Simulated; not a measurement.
# C3H9NW at 7 levels of theory: results, times and hardware

C3H9NW has 14 atoms, and is taken here as neutral and with spin multiplicity 1. A run at the CCSD(T)/def2-TZVP level (218 basis functions) finished in 3.3 min, on 4 threads of an Arm Neoverse V2, building on an earlier run. Every run below took under five minutes.

Neighbour distances: W–N 1.66 Å, W–C 2.11 Å, C–H 1.10 to 1.11 Å. Single points, computed with an electronic-structure code. Settings: def2-TZVP (218 functions); no search from other starts; core potential; started from an earlier run. Each run used 4 threads of an Arm Neoverse V2.

| Method | Energy (hartree) | Correlation energy (hartree) | HOMO–LUMO gap (eV) | Wall time | Notes |
| --- | --- | --- | --- | --- | --- |
| BLYP-D4 | −241.58667 | – | 4.08 | 2.5 s |  |
| PBE-D4 | −241.47796 | – | 4.09 | 2.2 s |  |
| r²SCAN-D4 | −241.59076 | – | 4.51 | 4.5 s |  |
| BHLYP-D4 | −241.39291 | – | 8.39 | 3.1 s |  |
| PBE0-D4 | −241.43013 | – | 6.32 | 3.0 s |  |
| RPA@PBE | −241.41188 | −1.78308 | – | 6.5 s | 4 frozen orbitals |
| CCSD(T) | −240.93058 | −1.23287 | – | 3.3 min | 4 frozen orbitals |

No ratio to PBE-D4 is drawn for the higher levels, because of a start from an earlier run.

The CCSD(T) run was launched with `dft run in.yaml --threads 4 --pin off --events-out ev --progress --plain --max-ram 4787MiB`.

Times are wall-clock times, each measured once on a host shared with other jobs, which makes it rough. The program was a development build of December 2026, and later builds may differ in speed. The results hold for the settings shown, and need not be converged.
